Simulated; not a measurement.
C2HBO at 6 levels of theory: results, times and hardware

C2HBO has 5 atoms, and is taken here as neutral and with spin multiplicity 1. A run at the CCSD(T)/def2-TZVPP level (138 basis functions) needed 9.5 s, on 2 threads of an Intel Xeon Platinum 8223CL. Every run below took under ten seconds.

Neighbour distances: C–O 1.30 Å, B–O 1.22 Å, C–C 1.25 Å, B–H 1.17 Å. Single points, computed with an electronic-structure code. Settings: def2-TZVPP (138 functions). Each one ran with 2 threads of an Intel Xeon Platinum 8223CL.

Method     Energy (hartree)  Correlation energy (hartree)  HOMO–LUMO gap (eV)  Wall time  Notes
PBE-D4     −176.52717        –                             –                   0.90 s
r²SCAN-D4  −176.63290        –                             –                   1.4 s
B3LYP-D4   −176.74810        –                             –                   1.1 s
PBE0-D4    −176.51857        –                             4.36                1.1 s
ωB97M-V    −176.67334        –                             –                   2.8 s
CCSD(T)    −176.35994        −0.65432                      –                   9.5 s      4 frozen orbitals

On like hardware and at like settings, ωB97M-V took about 1.9 times as long as r²SCAN-D4, and CCSD(T) about 6.6 times.

The CCSD(T) run was launched with:
    dft run in.yaml --threads 2 --pin off --events-out ev --progress --plain --max-ram 4352MiB

Each time is the wall time of a single run on a shared host, where other jobs can slow it. The times of the program are those of a development build of December 2026. Unless noted, its times include a search for a lower state from other starts. The results hold for the settings shown, and need not be converged.
